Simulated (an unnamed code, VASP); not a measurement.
# How long does r²SCAN take for SnO3?

The system is a crystal of composition SnO3. A relaxation of cell and atoms at the r²SCAN level (4 atoms, 10×10×10 k mesh) finished in 22 min in VASP, with 1 MPI rank on an Intel Xeon 6975P-C (Granite Rapids).

Starting cell: 4 atoms, space group Immm, edges of 4.094 Å, angles of 132.9°, 116.8° and 82.5°, 10.81 Å³ per atom. Relaxation of cell and atoms, computed with VASP 6.6.1. Settings: plane waves to 600 eV with PAW (O, Sn_d); a 10×10×10 k mesh; no spin polarisation. r²SCAN took 22 min with 1 MPI rank on an Intel Xeon 6975P-C (Granite Rapids). Result: relaxed volume 10.85 Å³/atom, gap 0.76 eV.

The time of r²SCAN includes a first step with PBE, which took 91 s.

Starting cell: 4 atoms, space group Immm, edges of 4.445 Å, angles of 119.3°, 107° and 102.6°, 16.50 Å³ per atom. Relaxation of cell and atoms, run with the unnamed code. Settings: plane waves to 420 eV with PAW; a 6×6×6 k mesh; no spin polarisation; PBE. Result: relaxed volume 13.16 Å³/atom, no gap.

Each step of the r²SCAN run was launched with `mpirun -np 1 vasp_std > vasp.out`.

Times are wall-clock times, each measured once on a shared host, where other jobs can slow it. The unnamed code was a development build of December 2026. Gaps are read on the k mesh, which can miss the band edges. The results hold for the settings shown, and need not be converged.
